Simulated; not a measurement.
# How long does r²SCAN take for Mg5SnN2?

The system is a crystal of composition Mg5SnN2. A run at the r²SCAN level (8 atoms, 10×8×4 k mesh) needed 2.1 min, on 1 thread of an Arm Neoverse V2. Every run below took under five minutes.

Cell: 8 atoms, space group Pmm2, edges of 3.500, 4.194 and 9.905 Å, angles of 90°, 18.17 Å³ per atom. Single points with forces and stress, run with an electronic-structure code. Settings: no spin polarisation. Hardware for each run: 1 thread of an Arm Neoverse V2.

| Method | Basis | k mesh | Gap (eV) | Pressure (GPa) | Largest force (eV/Å) | Wall time |
| --- | --- | --- | --- | --- | --- | --- |
| PBE | PAW, 420 eV | 6×6×2 | none | 0.0 | 0.018 | 17 s |
| r²SCAN | PAW, 500 eV | 10×8×4 | none | −1.7 | 0.145 | 2.1 min |

No cost ratio is given, since the runs differ in settings.

The r²SCAN run was launched with `dft run input.yaml --threads 1 --pin off --max-ram 2560MiB --backend cpu --events-out ev --progress --plain --runs-dir out`.

Times are wall-clock times, each measured once on a shared host, where other jobs can slow it. The program was a development build of December 2026, and later builds may differ in speed. Results belong to these settings; their convergence is not shown here.
